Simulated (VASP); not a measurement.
# How long does r²SCAN take for B3As2?

The system is a supercell of composition B3As2. A run at the r²SCAN level (5 atoms, 3×6×5 shifted k mesh) finished in 71 s in VASP, with 1 MPI rank on an Intel Xeon 6975P-C (Granite Rapids). Every run below took under five minutes.

Cell: 5 atoms, edges of 5.606, 3.240 and 3.381 Å, angles of 90.2°, 90.2° and 89.4°, 12.28 Å³ per atom. Single points with forces and stress, computed with VASP 6.6.1. Settings: plane waves to 520 eV with PAW (As, B); no spin polarisation.

| Method | k mesh | Gap (eV) | Pressure (GPa) | Largest force (eV/Å) | Wall time | Hardware |
| --- | --- | --- | --- | --- | --- | --- |
| PBEsol | 3×6×5 | none | −7.3 | 1.569 | 53 s | 1 MPI rank, AMD EPYC 7R13 (Zen 3) |
| r²SCAN | 3×6×5 shifted | none | −4.0 | 1.761 | 71 s | 1 MPI rank, Intel Xeon 6975P-C (Granite Rapids) |

No cost ratio is given, since the runs differ in hardware and settings. The forces show that the atoms are well away from equilibrium. The time of r²SCAN includes a first step with PBE, which took 17 s.

Each step of the r²SCAN run was launched with `mpirun -np 1 vasp_std > vasp.out`.

Times are wall-clock times, each measured once on a host shared with other jobs, which makes it rough. The results hold for the settings shown, and need not be converged.
